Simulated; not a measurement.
# InGe2F: results and run times by method

InGe2F has 4 atoms, and is taken here with a charge of +1 and with spin multiplicity 2. A run at the r²SCAN-D4/def2-SVP level (104 basis functions) needed 2.8 s, on 2 threads of an Intel Xeon 6975P-C (Granite Rapids).

Neighbour distances: Ge–Ge 2.42 Å. No bond of normal length joins F, Ge2 and In, which come within 2.22 Å. Single points, computed with an electronic-structure code. Settings: unrestricted. Each one ran with 2 threads of an Intel Xeon 6975P-C (Granite Rapids).

| Method | Basis | Energy (hartree) | Wall time | Notes |
| --- | --- | --- | --- | --- |
| r²SCAN-D4 | def2-SVP (104 functions) | −4443.18510 | 2.8 s | no search from other starts; core potential |
| HF | STO-3G (68 functions) | −9884.17569 | 11 s |  |

No cost ratio is given, since the runs differ in settings.

The r²SCAN-D4/def2-SVP run was launched with `dft run input.yaml --threads 2 --pin off --max-ram 4350MiB --events-out events.jsonl --progress --plain --runs-dir runs`.

Times are wall-clock times, each measured once on a host shared with other jobs, which makes it rough. The times of the program are those of a development build of December 2026. Unless noted, its times include a search for a lower state from other starts. The results hold for the settings shown, and need not be converged.
